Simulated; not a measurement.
C2H7GaO at 12 levels of theory: results, times and hardware

C2H7GaO has 11 atoms, and is taken here as neutral and with spin multiplicity 1. A run at the CCSD(T)/def2-TZVPP level (239 basis functions) finished in 3.2 min, on 4 threads of an Arm Neoverse V1.

Neighbour distances include: Ga–O 1.78 Å, C–O 1.41 Å, C–C 1.51 Å, Ga–H 1.56 Å. The geometry need not be a minimum. Single points, run with an electronic-structure code. Each run used 4 threads of an Arm Neoverse V1.

Method     Basis                       Energy (hartree)  Correlation energy (hartree)  HOMO–LUMO gap (eV)  Wall time  Notes
BLYP-D4    def2-TZVPP (239 functions)  −2080.59126       –                             –                   2.0 s
PBE-D4     def2-TZVPP (239 functions)  −2080.08450       –                             –                   2.0 s
B97M-V     def2-TZVPP (239 functions)  −2080.18232       –                             –                   11 s
r²SCAN-D4  def2-TZVPP (239 functions)  −2080.47113       –                             –                   4.5 s
HF         STO-3G (40 functions)       −2053.61329       –                             –                   0.15 s
B3LYP-D4   def2-TZVPP (239 functions)  −2080.64035       –                             –                   2.9 s
PBE0-D4    def2-TZVPP (239 functions)  −2080.13814       –                             6.63                3.4 s
ωB97M-V    def2-TZVPP (239 functions)  −2080.38647       –                             –                   9.5 s
B2PLYP     def2-TZVPP (239 functions)  −2080.07683       –                             –                   6.0 s      12 frozen orbitals
MP2        def2-QZVPP (470 functions)  −2079.15232       −1.11298                      –                   27 s       12 frozen orbitals
RPA@PBE    def2-TZVPP (239 functions)  −2079.26640       −1.34242                      –                   6.0 s      12 frozen orbitals
CCSD(T)    def2-TZVPP (239 functions)  −2078.87701       −0.88617                      –                   3.2 min    12 frozen orbitals

On like hardware and at like settings, B2PLYP/def2-TZVPP took about 3.0 times as long as PBE-D4/def2-TZVPP, RPA@PBE/def2-TZVPP about 3.0 times and CCSD(T)/def2-TZVPP about 96 times. No ratio to PBE-D4/def2-TZVPP is drawn for MP2/def2-QZVPP, since the runs differ in settings.

The CCSD(T)/def2-TZVPP run was launched with:
    dft run in.yaml --threads 4 --pin off --events-out ev --progress --plain --max-ram 9574MiB

Each time is the wall time of a single run on a shared host, where other jobs can slow it. The program was a development build of December 2026, and later builds may differ in speed. Unless noted, its times include a search for a lower state from other starts. Results belong to these settings; their convergence is not shown here.
